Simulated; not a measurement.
The cost of calculations on C2H7GaO2

C2H7GaO2 (SMILES C[CH2][Ga]([OH])[OH]) has 12 atoms, and is taken here as neutral and with spin multiplicity 3, which need not be its ground state. A run at the ωB97X-V/def2-TZVPD level (271 basis functions) needed 84 s, on 4 threads of an Arm Neoverse V2. Every run below took under five minutes.

Neighbour distances include: Ga–O 1.79 Å, Ga–C 1.95 Å, C–C 1.52 Å, O–H 0.96 Å. Single point, run with an electronic-structure code. Settings: def2-QZVPP (527 functions); unrestricted. PBE took 73 s on 4 threads of an Arm Neoverse V2. Result: energy −2155.19280 hartree.

Another geometry was used too. Neighbour distances include: Ga–O 1.83 to 1.88 Å, Ga–C 1.79 Å, C–C 1.52 Å, O–H 0.97 to 1.01 Å. The geometry need not be a minimum. Single point with forces, computed with an electronic-structure code. Settings: def2-TZVPD (271 functions); unrestricted. ωB97X-V took 84 s on 4 threads of an Arm Neoverse V2. Result: energy −2155.34812 hartree, dipole 2.02 D.

The ωB97X-V/def2-TZVPD run was launched with:
    dft run in.yaml --threads 4 --pin off --events-out ev --progress --plain --max-ram 10444MiB

Each time is the wall time of a single run on a host shared with other jobs, which makes it rough. The times of the program are those of a development build of December 2026. Unless noted, its times include a search for a lower state from other starts. Results belong to these settings; their convergence is not shown here.
